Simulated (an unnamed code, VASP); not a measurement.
RhBiO3 at 2 levels of theory: results, times and hardware

The system is a crystal of composition RhBiO3. A run at the r²SCAN+U level (5 atoms, 5×5×5 k mesh) finished in 2.7 min in VASP, with 1 MPI rank on an AMD EPYC (Zen 5).

Cell: 5 atoms, space group Pm-3m, edges of 4.050 Å, angles of 90°, 13.29 Å³ per atom. Single point with populations and fields on a grid, computed with VASP 6.6.1. Settings: plane waves to 660 eV with PAW (Bi_d, O, Rh_pv); a 5×5×5 k mesh; spin-polarised. r²SCAN+U (U = 8 eV on Rh) took 2.7 min with 1 MPI rank on an AMD EPYC (Zen 5). Result: gap 1.63 eV, pressure −11.5 GPa.

The time of r²SCAN+U includes a first step with PBE, which took 47 s.

Another cell: 5 atoms, space group Pm-3m, edges of 4.143 Å, angles of 90°, 14.22 Å³ per atom. Single point with forces and stress, computed with the unnamed code. Settings: plane waves to 420 eV with PAW; a 4×4×4 k mesh; spin-polarised; PBE+U (U = 1.87 eV on Rh). Result: no gap, pressure −16.2 GPa, net moment 0.33 μB.

Each step of the r²SCAN+U run was launched with:
    mpirun -np 1 vasp_std > vasp.out

Times are wall-clock times, each measured once on a shared host, where other jobs can slow it. The unnamed code was a development build of December 2026. Gaps are read on the k mesh, which can miss the band edges. Results belong to these settings; their convergence is not shown here.
